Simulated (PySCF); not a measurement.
# What M06-L and TPSSh cost for NdN3H8O

NdN3H8O has 13 atoms, and is taken here with a charge of +1 and with spin multiplicity 1. A run at the TPSSh level (126 basis functions) needed 16 s in PySCF, on 2 threads of an Arm Neoverse V1, building on an earlier run. Every run below took under a minute.

Neighbour distances include: Nd–O 2.41 Å, Nd–N 2.11 to 2.12 Å, Nd–H 2.84 to 2.85 Å, O–H 0.97 Å. Single points with forces, run with PySCF 2.14.0. Settings: Nd lcecp-2-SVP with ECP48, N def2-SVP, H def2-SVP, O def2-SVP (126 functions); density fitting; 2 f electrons in the core, outside the multiplicity; started from an earlier run. Each run used 2 threads of an Arm Neoverse V1.

| Method | Energy (hartree) | HOMO–LUMO gap (eV) | Wall time |
| --- | --- | --- | --- |
| M06-L | −283.97124 | 4.91 | 16 s |
| TPSSh | −283.99973 | 5.31 | 16 s |

No ratio is drawn from the two times, because of a start from an earlier run.

The TPSSh run was launched with `OMP_NUM_THREADS=2 python run.py`.

Each time is the wall time of a single run on a shared host, where other jobs can slow it. The results hold for the settings shown, and need not be converged.
